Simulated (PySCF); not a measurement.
# What M06-2X and PBE0 cost for C5H5NSSi

C5H5NSSi (SMILES C#Cc1csnc1[SiH3]) has 13 atoms, and is taken here as neutral and with spin multiplicity 1. A run at the PBE0/def2-SVP level (145 basis functions) finished in 8.2 s in PySCF, on 1 thread of an Arm Neoverse V1.

Neighbour distances include: N–S 1.64 Å, C–S 1.71 Å, Si–C 1.88 Å, C–N 1.31 Å. Single points, computed with PySCF 2.14.0 (with in-house routines). Settings: density fitting. Each run used 1 thread of an Arm Neoverse V1.

| Method | Basis | Energy (hartree) | HOMO–LUMO gap (eV) | Dipole (D) | Wall time | Notes |
| --- | --- | --- | --- | --- | --- | --- |
| M06-2X | 6-311G** (190 functions) | −935.81407 | 7.77 | 1.85 | 19 s |  |
| PBE0 | def2-SVP (145 functions) | −934.93266 | 5.90 | 2.51 | 8.2 s | continuum solvent, acetone |

No cost ratio is given, since the runs differ in settings.

Times are wall-clock times, each measured once on a host shared with other jobs, which makes it rough. Results belong to these settings; their convergence is not shown here.
